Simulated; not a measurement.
CaPdF6 at 2 levels of theory: results, times and hardware

The system is a crystal of composition CaPdF6. A relaxation of cell and atoms at the r²SCAN+rVV10 level (8 atoms, 6×6×4 k mesh) took 51 s, on 4 threads of an AMD EPYC (Zen 3).

Starting cell: 8 atoms, space group P4/mmm, edges of 3.778, 3.778 and 5.734 Å, angles of 90°, 10.23 Å³ per atom. Relaxation of cell and atoms, run with an electronic-structure code. Settings: plane waves to 500 eV with PAW; a 6×6×4 k mesh; no spin polarisation. r²SCAN+rVV10 took 51 s on 4 threads of an AMD EPYC (Zen 3). Result: relaxed volume 10.14 Å³/atom, no gap.

Starting cell: 8 atoms, space group P4/mmm, edges of 3.691, 3.691 and 8.218 Å, angles of 90°, 14.00 Å³ per atom. Relaxation of cell and atoms, computed with an electronic-structure code. Settings: plane waves to 420 eV with PAW; a 6×6×4 k mesh; no spin polarisation. PBEsol took 49 s on 4 threads of an AMD EPYC (Zen 3). Result: relaxed volume 10.23 Å³/atom, no gap.

The r²SCAN+rVV10 run was launched with:
    dft run input.yaml --threads 4 --pin off --max-ram 4608MiB --backend cpu --events-out ev --progress --plain --runs-dir out

Times are wall-clock times, each measured once on a shared host, where other jobs can slow it. The program was a development build of December 2026, and later builds may differ in speed. The results hold for the settings shown, and need not be converged.
